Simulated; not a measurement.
# Mo3Si4 at 2 levels of theory: results, times and hardware

The system is a crystal of composition Mo3Si4. A run at the r²SCAN level (14 atoms, 6×6×6 k mesh) needed 29 s, on 1 thread of an Intel Xeon 6975P-C (Granite Rapids).

Cell: 14 atoms, space group I-43d, edges of 6.446 Å, angles of 109.5°, 14.73 Å³ per atom. Single points with forces and stress, computed with an electronic-structure code. Settings: a 6×6×6 k mesh; no spin polarisation. Each one ran with 1 thread of an Intel Xeon 6975P-C (Granite Rapids).

| Method | Basis | Gap (eV) | Pressure (GPa) | Largest force (eV/Å) | Wall time | Notes |
| --- | --- | --- | --- | --- | --- | --- |
| PBE | PAW, 420 eV | none | 0.0 | 0.003 | 2.0 min | also bands on a path, DOS, populations and fields on a grid |
| r²SCAN | PAW, 500 eV | none | −2.8 | 0.087 | 29 s |  |

No cost ratio is given, since the runs differ in settings.

The r²SCAN run was launched with `dft run input.yaml --threads 1 --pin off --max-ram 2560MiB --backend cpu --events-out ev --progress --plain --runs-dir out`.

Times are wall-clock times, each measured once on a shared host, where other jobs can slow it. The times of the program are those of a development build of December 2026. The results hold for the settings shown, and need not be converged.
